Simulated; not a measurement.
# What HF and r²SCAN cost for CBLiMg

CBLiMg (SMILES [Li][C]1=[B][Mg]1) has 4 atoms, and is taken here as neutral and with spin multiplicity 1. A run at the r²SCAN-D4/def2-SVP level (55 basis functions) needed 3.3 s, on 1 thread of an Intel Xeon at 2.5 GHz (Skylake/Cascade Lake). Every run below took under ten seconds.

Neighbour distances: Mg–C 2.20 Å, Mg–B 2.03 Å, B–C 1.38 Å, Li–C 1.87 Å. Single points, run with an electronic-structure code. Each one ran with 1 thread of an Intel Xeon at 2.5 GHz (Skylake/Cascade Lake).

| Method | Basis | Energy (hartree) | Wall time | Notes |
| --- | --- | --- | --- | --- |
| r²SCAN-D4 | def2-SVP (55 functions) | −270.21236 | 3.3 s | no search from other starts |
| HF | STO-3G (24 functions) | −265.98367 | 0.55 s |  |

No ratio is drawn from the two times, since the runs differ in settings.

The r²SCAN-D4/def2-SVP run was launched with `dft run input.yaml --threads 1 --pin off --max-ram 2610MiB --events-out events.jsonl --progress --plain --runs-dir runs`.

Times are wall-clock times, each measured once on a shared host, where other jobs can slow it. The program was a development build of December 2026, and later builds may differ in speed. Unless noted, its times include a search for a lower state from other starts. The results hold for the settings shown, and need not be converged.
